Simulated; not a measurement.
# The cost of calculations on CaSiH3OI

CaSiH3OI has 7 atoms, and is taken here as neutral and with spin multiplicity 3, which need not be its ground state. A run at the PBE0/def2-TZVPD level (205 basis functions) took 44 s, on 1 thread of an Arm Neoverse V1. Every run below took under a minute.

Neighbour distances include: Ca–I 3.27 Å, Si–I 2.63 Å, Ca–Si 3.25 Å, Ca–O 2.14 Å. Single point, run with an electronic-structure code. Settings: def2-TZVPD (205 functions); unrestricted; core potential. PBE0 took 44 s on 1 thread of an Arm Neoverse V1. Result: energy −1341.48886 hartree.

Another geometry was used too. Neighbour distances include: Ca–I 2.93 Å, Si–I 2.74 Å, Ca–Si 3.02 Å, Ca–O 2.06 Å. Single point, computed with an electronic-structure code. Settings: def2-SVP (97 functions); unrestricted; no search from other starts; core potential. r²SCAN-D4 took 11 s on 1 thread of an Arm Neoverse V1. Result: energy −1341.55053 hartree.

The PBE0/def2-TZVPD run was launched with `dft run input.yaml --threads 1 --pin off --max-ram 2610MiB --events-out events.jsonl --progress --plain --runs-dir runs`.

Each time is the wall time of a single run on a host shared with other jobs, which makes it rough. The program was a development build of December 2026, and later builds may differ in speed. Unless noted, its times include a search for a lower state from other starts. Results belong to these settings; their convergence is not shown here.
